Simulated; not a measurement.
SiH4F: results and run times by method

SiH4F has 6 atoms, and is taken here as neutral and with spin multiplicity 2. A run at the CCSDT(Q)/cc-pVDZ level (52 basis functions) took 15 s, on one NVIDIA H100 GPU and 2 threads of an AMD EPYC 7R13 (Zen 3). Every run below took under a minute.

Neighbour distances: Si–H 1.48 Å, F–H 1.09 Å. No bond of normal length joins SiH3 and HF, which come within 1.96 Å. The geometry need not be a minimum. Single points, computed with an electronic-structure code. Settings: cc-pVDZ (52 functions).

Method         Energy (hartree)  Correlation energy (hartree)  Wall time  Hardware                                            Notes
BLYP           −391.62565        –                             1.0 s      1 thread, AMD EPYC 7R13 (Zen 3)                     unrestricted
PBE            −391.39440        –                             1.0 s      1 thread, AMD EPYC 7R13 (Zen 3)                     unrestricted
r²SCAN         −391.57879        –                             2.0 s      1 thread, AMD EPYC 7R13 (Zen 3)                     unrestricted
HF             −390.61224        –                             0.46 s     1 thread, AMD EPYC 7R13 (Zen 3)                     unrestricted
B3LYP          −391.67362        –                             1.2 s      1 thread, AMD EPYC 7R13 (Zen 3)                     unrestricted
PBE0           −391.42694        –                             1.3 s      1 thread, AMD EPYC 7R13 (Zen 3)                     unrestricted
ωB97M-V        −391.57521        –                             4.5 s      1 thread, AMD EPYC 7R13 (Zen 3)                     unrestricted
B2PLYP         −391.43862        –                             1.4 s      1 thread, AMD EPYC 7R13 (Zen 3)                     6 frozen orbitals; unrestricted
RPA@PBE        −391.11594        −0.52740                      1.9 s      1 thread, AMD EPYC 7R13 (Zen 3)                     6 frozen orbitals; unrestricted
MRCISD+Q(3,3)  −390.95206        –                             15 s       1 × NVIDIA H100 + 2 threads, AMD EPYC 7R13 (Zen 3)  frozen core; restricted open-shell
CCSD(T)        −390.95498        −0.34274                      1.7 s      1 thread, AMD EPYC 7R13 (Zen 3)                     6 frozen orbitals; unrestricted
CCSDT(Q)       −390.95643        −0.34418                      15 s       1 × NVIDIA H100 + 2 threads, AMD EPYC 7R13 (Zen 3)  6 frozen orbitals; unrestricted

No ratio to PBE is drawn for the higher levels, because of different hardware or settings or searches for a lower state. CCSDT(Q) lies 1.45 millihartree below CCSD(T). A busy host probably lengthened the runs of MRCISD+Q(3,3) and CCSDT(Q).

The CCSDT(Q) run was launched with:
    dft run in.yaml --threads 2 --pin off --events-out ev --progress --plain --max-ram 24576MiB --backend cuda --devices 0, --max-vram 18GiB

Times are wall-clock times, each measured once on a host shared with other jobs, which makes it rough. Other jobs may have used the GPU too. The times of the program are those of a development build of December 2026. Unless noted, its times include a search for a lower state from other starts. Results belong to these settings; their convergence is not shown here.
